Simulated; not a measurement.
# Cr3B4: results and run times by method

The system is a crystal of composition Cr3B4. A run at the r²SCAN level (7 atoms, 12×12×12 k mesh) took 48 s, on 1 thread of an Intel Xeon at 2.7 GHz. Every run below took under five minutes.

Cell: 7 atoms, space group R-3m, edges of 7.873 Å, angles of 21.6°, 8.27 Å³ per atom. Single points with forces and stress, run with an electronic-structure code. Settings: a 12×12×12 k mesh; no spin polarisation. Hardware for each run: 1 thread of an Intel Xeon at 2.7 GHz.

| Method | Basis | Gap (eV) | Pressure (GPa) | Largest force (eV/Å) | Wall time | Notes |
| --- | --- | --- | --- | --- | --- | --- |
| PBE | PAW, 420 eV | none | 0.0 | 0.010 | 2.7 min | started from an earlier run; also bands on a path, DOS, Bader charges, populations and fields on a grid |
| r²SCAN | PAW, 500 eV | none | −4.8 | 0.191 | 48 s |  |

No ratio is drawn from the two times, since the runs differ in settings.

The r²SCAN run was launched with `dft run input.yaml --threads 1 --pin off --max-ram 2560MiB --backend cpu --events-out ev --progress --plain --runs-dir out`.

Times are wall-clock times, each measured once on a shared host, where other jobs can slow it. The program was a development build of December 2026, and later builds may differ in speed. The results hold for the settings shown, and need not be converged.
